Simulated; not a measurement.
# How long does RPA@r²SCAN take for CH3GeNS?

CH3GeNS (SMILES S=[C]1[NH][GeH2]1) has 7 atoms, and is taken here as neutral and with spin multiplicity 3, which need not be its ground state. A run at the RPA@r²SCAN/ANO-RCC-VTZP level (179 basis functions) finished in 2.6 min, on 2 threads of an Arm Neoverse V1.

Neighbour distances include: Ge–N 1.88 Å, Ge–C 1.98 Å, C–S 1.61 Å, C–N 1.32 Å. Single points, run with an electronic-structure code. Each run used 2 threads of an Arm Neoverse V1.
- B2PLYP (aug-cc-pVDZ, 136 functions; 16 frozen orbitals; unrestricted): 42 s; energy −2569.03453 hartree
- RPA@r²SCAN (ANO-RCC-VTZP, 179 functions; 16 frozen orbitals; restricted open-shell): 2.6 min; energy −2591.12348 hartree, correlation energy −1.46152 hartree

No ratio is drawn from the two times, since the runs differ in settings.

The RPA@r²SCAN/ANO-RCC-VTZP run was launched with `dft run in.yaml --threads 2 --pin off --events-out ev --progress --plain --max-ram 4352MiB`.

Each time is the wall time of a single run on a host shared with other jobs, which makes it rough. The program was a development build of December 2026, and later builds may differ in speed. Unless noted, its times include a search for a lower state from other starts. Results belong to these settings; their convergence is not shown here.
